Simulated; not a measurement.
# How long does r²SCAN take for WAl6?

The system is a crystal of composition WAl6. A run at the r²SCAN level (14 atoms, 6×6×8 k mesh) finished in 23 s, on 1 thread of an Intel Xeon 6975P-C (Granite Rapids). Every run below took under a minute.

Cell: 14 atoms, space group P6_3/m, edges of 7.454, 7.454 and 4.607 Å, angles of 90°, 90° and 120°, 15.83 Å³ per atom. Single points with forces and stress, run with an electronic-structure code. Settings: a 6×6×8 k mesh; no spin polarisation. Hardware for each run: 1 thread of an Intel Xeon 6975P-C (Granite Rapids).
- PBE (plane waves to 420 eV with PAW; also bands on a path, DOS, populations and fields on a grid): 52 s; no gap, pressure 0.0 GPa, largest force 0.002 eV/Å
- r²SCAN (plane waves to 500 eV with PAW): 23 s; no gap, pressure −3.0 GPa, largest force 0.057 eV/Å

No ratio is drawn from the two times, since the runs differ in settings.

The r²SCAN run was launched with `dft run input.yaml --threads 1 --pin off --max-ram 2560MiB --backend cpu --events-out ev --progress --plain --runs-dir out`.

Each time is the wall time of a single run on a shared host, where other jobs can slow it. The program was a development build of December 2026, and later builds may differ in speed. The results hold for the settings shown, and need not be converged.
